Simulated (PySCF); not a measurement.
# Timings for C4H13AlN2: KT2 and PBE0

C4H13AlN2 (SMILES C=[N][AlH2-][N+](C)(C)C) has 20 atoms, and is taken here as neutral and with spin multiplicity 1. An NMR calculation at the PBE0/pcSseg-1 level (191 basis functions) took 57 s in PySCF, on 1 thread of an Arm Neoverse N1. Every run below took under five minutes.

Neighbour distances: Al–N 1.84 to 2.06 Å, C–N 1.25 to 1.47 Å, Al–H 1.61 Å, C–H 1.10 to 1.12 Å. NMR calculations, run with PySCF 2.14.0 (with in-house routines). Settings: pcSseg-1 (191 functions); density fitting. Each run used 1 thread of an Arm Neoverse N1.

| Method | Mean C shielding (ppm) | Mean H shielding (ppm) | HOMO–LUMO gap (eV) | Wall time | Notes |
| --- | --- | --- | --- | --- | --- |
| KT2 | 108.4 | 27.44 | 3.50 | 66 s |  |
| PBE0 | 107.3 | 27.54 | 5.77 | 57 s | also field gradients |

No cost ratio is given, since the runs differ in settings.

Times are wall-clock times, each measured once on a host shared with other jobs, which makes it rough. Results belong to these settings; their convergence is not shown here.
